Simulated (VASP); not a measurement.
# Timings for Li2ScFeSi4O12: PBEsol and r²SCAN

The system is a crystal of composition Li2ScFeSi4O12. A run at the r²SCAN level (20 atoms, 4×4×4 k mesh) took 13 min in VASP, with 4 MPI ranks on an Intel Xeon 6975P-C (Granite Rapids).

Cell: 20 atoms, space group C2, edges of 6.666, 6.666 and 5.391 Å, angles of 105.2°, 105.2° and 84°, 11.15 Å³ per atom. Single points with forces, stress and populations, computed with VASP 6.6.1. Settings: plane waves to 520 eV with PAW (Fe, Li_sv, O, Sc_sv, Si); spin-polarised.

| Method | k mesh | Gap (eV) | Largest force (eV/Å) | Net moment (μB) | Wall time | Hardware | Notes |
| --- | --- | --- | --- | --- | --- | --- | --- |
| PBEsol | 4×4×5 | 1.16 | 0.480 | 5.00 | 9.0 min | 4 MPI ranks, Intel Xeon Platinum 8488C (Sapphire Rapids) | also field gradients |
| r²SCAN | 4×4×4 | 2.20 | 0.115 | 5.00 | 13 min | 4 MPI ranks, Intel Xeon 6975P-C (Granite Rapids) |  |

No ratio is drawn from the two times, since the runs differ in hardware and settings. The time of r²SCAN includes a first step with PBE, which took 3.9 min.

Each step of the r²SCAN run was launched with `mpirun -np 4 vasp_std > vasp.out`.

Times are wall-clock times, each measured once on a host shared with other jobs, which makes it rough. Gaps are read on the k mesh, which can miss the band edges. Results belong to these settings; their convergence is not shown here.
